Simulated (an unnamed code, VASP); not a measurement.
# Timings for Ba2HgSn: PBE and r²SCAN

The system is a crystal of composition Ba2HgSn. A relaxation of cell and atoms at the r²SCAN level (4 atoms, 8×8×8 k mesh) finished in 26 s in the unnamed code, on 1 thread of an Intel Xeon 6975P-C (Granite Rapids).

Starting cell: 4 atoms, space group Fm-3m, edges of 5.997 Å, angles of 60°, 38.13 Å³ per atom. Relaxation of cell and atoms, computed with the unnamed code. Settings: plane waves to 500 eV with PAW; an 8×8×8 k mesh; no spin polarisation. r²SCAN took 26 s on 1 thread of an Intel Xeon 6975P-C (Granite Rapids). Result: relaxed volume 37.75 Å³/atom, gap 0.34 eV.

The cell is the same as at the start above. Single point, computed with VASP 6.6.1. Settings: plane waves to 500 eV with PAW (Ba_sv, Hg, Sn_d); an 8×8×8 k mesh; no spin polarisation; PBE. Result: pressure 0.3 GPa.

The r²SCAN run was launched with `dft run input.yaml --threads 1 --pin off --max-ram 2560MiB --backend cpu --events-out ev --progress --plain --runs-dir out`.

Times are wall-clock times, each measured once on a shared host, where other jobs can slow it. The unnamed code was a development build of December 2026, and later builds may differ in speed. Gaps are read on the k mesh, which can miss the band edges. Results belong to these settings; their convergence is not shown here.
